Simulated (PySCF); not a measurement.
# The cost of calculations on C11H13OPS

C11H13OPS (SMILES O=C1CCP(=S)(c2ccccc2)CC1) has 27 atoms, and is taken here as neutral and with spin multiplicity 1. An NMR calculation at the PBE0/pcSseg-1 level (317 basis functions) took 2.0 min in PySCF, on 1 thread of an Arm Neoverse V1. Every run below took under five minutes.

Neighbour distances include: P–S 1.96 Å, C–P 1.82 to 1.83 Å, C–O 1.21 Å, C–C 1.39 to 1.53 Å. NMR calculations, run with PySCF 2.14.0 (with in-house routines). Settings: pcSseg-1 (317 functions); density fitting. Each run used 1 thread of an Arm Neoverse V1.
- CAM-B3LYP: 2.8 min; mean C shielding 73.1 ppm, mean H shielding 26.87 ppm, HOMO–LUMO gap 7.62 eV
- PBE0 (also field gradients): 2.0 min; mean C shielding 77.4 ppm, mean H shielding 26.74 ppm, HOMO–LUMO gap 5.30 eV

No ratio is drawn from the two times, since the runs differ in settings.

Each time is the wall time of a single run on a host shared with other jobs, which makes it rough. Results belong to these settings; their convergence is not shown here.
